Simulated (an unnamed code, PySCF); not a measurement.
# Timings for C2H11GeNSi: r²SCAN, CCSD(T) and more

C2H11GeNSi (SMILES C[CH2][GeH2][NH][SiH3]) has 16 atoms, and is taken here as neutral and with spin multiplicity 1. A run at the CCSD(T)/def2-SVP level (147 basis functions) needed 29 s in the unnamed code, on 4 threads of an Arm Neoverse V1.

Neighbour distances include: Ge–N 1.85 Å, Ge–C 1.96 Å, Si–N 1.73 Å, C–C 1.53 Å. Single points, computed with the unnamed code. Each one ran with 4 threads of an Arm Neoverse V1.

| Method | Basis | Energy (hartree) | Correlation energy (hartree) | Wall time | Notes |
| --- | --- | --- | --- | --- | --- |
| MP2 | def2-TZVPP (337 functions) | −2501.95130 | −0.96172 | 8.7 s | 17 frozen orbitals |
| CCSD(T) | def2-SVP (147 functions) | −2501.35399 | −0.88750 | 29 s | 17 frozen orbitals |

No ratio is drawn from the two times, since the runs differ in settings.

Another geometry was used too. Neighbour distances include: Ge–N 1.83 Å, Ge–C 1.99 Å, Si–N 1.73 Å, C–C 1.52 Å. TDDFT calculation with polarisability and fields on a grid, run with PySCF 2.14.0 (with in-house routines). Settings: def2-SVPD (210 functions); density fitting; PBE0 (6 singlets and 2 triplets). Result: lowest singlet excitation 5.75 eV, HOMO–LUMO gap 7.08 eV.

Neighbour distances include: Ge–N 1.83 Å, Ge–C 1.99 Å, Si–N 1.73 Å, C–C 1.52 Å. Single point, run with the unnamed code. Settings: def2-SVP (147 functions); no search from other starts. r²SCAN-D4 took 2.1 s on 4 threads of an Arm Neoverse V1. Result: energy −2503.52973 hartree.

The CCSD(T)/def2-SVP run was launched with `dft run input.yaml --threads 4 --pin off --max-ram 7830MiB --events-out events.jsonl --progress --plain --runs-dir runs`.

Times are wall-clock times, each measured once on a shared host, where other jobs can slow it. The unnamed code was a development build of December 2026, and later builds may differ in speed. Unless noted, its times include a search for a lower state from other starts. Results belong to these settings; their convergence is not shown here.
